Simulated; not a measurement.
How long does PBE0 take for CH4CdO2?

CH4CdO2 (SMILES C[O][Cd][OH]) has 8 atoms, and is taken here as neutral and with spin multiplicity 3, which need not be its ground state. A run at the PBE0/def2-TZVPD level (193 basis functions) finished in 18 s, on 2 threads of an Arm Neoverse V2.

Neighbour distances: Cd–O 1.96 Å, C–O 1.39 Å, O–H 0.96 Å, C–H 1.11 Å. Single point, computed with an electronic-structure code. Settings: def2-TZVPD (193 functions); unrestricted; core potential. PBE0 took 18 s on 2 threads of an Arm Neoverse V2. Result: energy −358.42650 hartree.

Another geometry was used too. Neighbour distances: Cd–O 1.93 to 1.97 Å, C–O 1.40 Å, O–H 0.96 Å, C–H 1.10 Å. Single point, run with an electronic-structure code. Settings: def2-SVP (93 functions); unrestricted; no search from other starts; core potential. r²SCAN-D4 took 3.3 s on 2 threads of an Arm Neoverse V2. Result: energy −358.36128 hartree.

The PBE0/def2-TZVPD run was launched with:
    dft run input.yaml --threads 2 --pin off --max-ram 5220MiB --events-out events.jsonl --progress --plain --runs-dir runs

Times are wall-clock times, each measured once on a host shared with other jobs, which makes it rough. The times of the program are those of a development build of December 2026. Unless noted, its times include a search for a lower state from other starts. Results belong to these settings; their convergence is not shown here.
